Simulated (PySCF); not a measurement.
# C6H12O2: results and run times by method

C6H12O2 (SMILES C=C(C)COCOC) has 20 atoms, and is taken here as neutral and with spin multiplicity 1. An NMR calculation at the PBE0/6-311G** level (216 basis functions) needed 33 s in PySCF, on 1 thread of an Arm Neoverse V1. Every run below took under a minute.

Neighbour distances: C–O 1.39 to 1.42 Å, C–C 1.32 to 1.50 Å, C–H 1.07 to 1.10 Å. NMR calculations, run with PySCF 2.14.0 (with in-house routines). Settings: density fitting. Each run used 1 thread of an Arm Neoverse V1.
- OLYP (6-31G-J, 144 functions; also field gradients): 35 s; mean C shielding 104.7 ppm, mean H shielding 29.21 ppm, HOMO–LUMO gap 5.79 eV
- PBE0 (6-311G**, 216 functions; continuum solvent, acetone): 33 s; mean C shielding 105.3 ppm, mean H shielding 28.24 ppm, HOMO–LUMO gap 7.80 eV

No cost ratio is given, since the runs differ in settings.

Times are wall-clock times, each measured once on a host shared with other jobs, which makes it rough. Results belong to these settings; their convergence is not shown here.
